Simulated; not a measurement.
# What B3LYP and B2GP-PLYP cost for CH6AlB

CH6AlB has 9 atoms, and is taken here with a charge of −1 and with spin multiplicity 2. A run at the B2GP-PLYP/def2-TZVPD level (171 basis functions) took 19 s, on 2 threads of an AMD EPYC 9R45 (Zen 5). Every run below took under a minute.

Neighbour distances include: Al–B 2.13 Å, B–C 1.56 Å, Al–H 1.60 Å, C–H 1.09 to 1.11 Å. Single point with forces, computed with an electronic-structure code. Settings: def2-TZVPD (171 functions); unrestricted. B2GP-PLYP (7 frozen orbitals) took 19 s on 2 threads of an AMD EPYC 9R45 (Zen 5). Result: energy −308.71059 hartree.

Another geometry was used too. Neighbour distances include: Al–B 2.23 Å, B–C 1.64 Å, Al–H 1.68 Å, C–H 1.15 to 1.16 Å. The geometry need not be a minimum. Single point, run with an electronic-structure code. Settings: aug-pcseg-2 (280 functions); restricted open-shell; no search from other starts. B3LYP took 4.7 s on 2 threads of an AMD EPYC 9R45 (Zen 5). Result: energy −309.01043 hartree.

The B2GP-PLYP/def2-TZVPD run was launched with `dft run in.yaml --threads 2 --pin off --events-out ev --progress --plain --max-ram 4352MiB`.

Times are wall-clock times, each measured once on a host shared with other jobs, which makes it rough. The times of the program are those of a development build of December 2026. Unless noted, its times include a search for a lower state from other starts. Results belong to these settings; their convergence is not shown here.
